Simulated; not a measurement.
# The cost of calculations on BeGaH3

The system is a periodic cell of composition BeGaH3. A run at the r²SCAN level (10 atoms, 6×6×6 k mesh) took 21 s, on 1 thread of an Intel Xeon Platinum 8488C (Sapphire Rapids). Every run below took under five minutes.

Cell: 10 atoms, edges of 5.185, 4.442 and 5.545 Å, angles of 90°, 117.6° and 90°, 11.32 Å³ per atom. Single points with forces and stress, run with an electronic-structure code. Settings: a 6×6×6 k mesh; no spin polarisation. Each one ran with 1 thread of an Intel Xeon Platinum 8488C (Sapphire Rapids).
- PBE (plane waves to 420 eV with PAW; also bands on a path, DOS, Bader charges, populations and fields on a grid): 2.2 min; gap 1.56 eV, pressure 0.0 GPa, largest force 0.007 eV/Å
- r²SCAN (plane waves to 500 eV with PAW): 21 s; gap 1.72 eV, pressure −0.9 GPa, largest force 0.219 eV/Å

No ratio is drawn from the two times, since the runs differ in settings.

The r²SCAN run was launched with `dft run input.yaml --threads 1 --pin off --max-ram 2560MiB --backend cpu --events-out ev --progress --plain --runs-dir out`.

Times are wall-clock times, each measured once on a host shared with other jobs, which makes it rough. The program was a development build of December 2026, and later builds may differ in speed. Gaps are read on the k mesh, which can miss the band edges. The results hold for the settings shown, and need not be converged.
